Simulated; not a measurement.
What PBE and MP2 cost for CH5GeI

CH5GeI has 8 atoms, and is taken here as neutral and with spin multiplicity 3, which need not be its ground state. A run at the MP2/def2-TZVPD level (195 basis functions) took 17 s, on 4 threads of an Intel Xeon 6975P-C (Granite Rapids). Every run below took under a minute.

Neighbour distances: Ge–I 2.53 Å, Ge–C 1.94 Å, Ge–H 1.54 Å, C–H 1.10 Å. Single points, run with an electronic-structure code. Settings: def2-TZVP (159 functions); unrestricted; no search from other starts; core potential. Hardware for each run: 4 threads of an Arm Neoverse V2.

Method     Energy (hartree)  Wall time  Notes
PBE-D4     −2415.31969       10 s       started from an earlier run
r²SCAN-D4  −2415.78489       45 s       started from an earlier run
PBE0-D4    −2415.40552       16 s

No ratio to PBE-D4 is drawn for r²SCAN-D4 or PBE0-D4, because of different settings or a start from an earlier run.

Another geometry was used too. Neighbour distances: Ge–I 2.53 Å, Ge–C 1.94 Å, Ge–H 1.54 Å, C–H 1.09 Å. Single points, computed with an electronic-structure code. Hardware for each run: 4 threads of an Intel Xeon 6975P-C (Granite Rapids).

Method   Basis                         Energy (hartree)  Correlation energy (hartree)  Wall time  Notes
PBE0-DH  x2c-TZVPPall (209 functions)  −9254.62504       –                             59 s       28 frozen orbitals; unrestricted
MP2      def2-TZVPD (195 functions)    −2413.86626       −1.18877                      17 s       no frozen orbitals; restricted open-shell; no search from other starts; core potential; also forces

No ratio is drawn from the two times, since the runs differ in settings.

The MP2/def2-TZVPD run was launched with:
    dft run in.yaml --threads 4 --pin off --events-out ev --progress --plain --max-ram 10444MiB

Times are wall-clock times, each measured once on a shared host, where other jobs can slow it. The program was a development build of December 2026, and later builds may differ in speed. Unless noted, its times include a search for a lower state from other starts. Results belong to these settings; their convergence is not shown here.
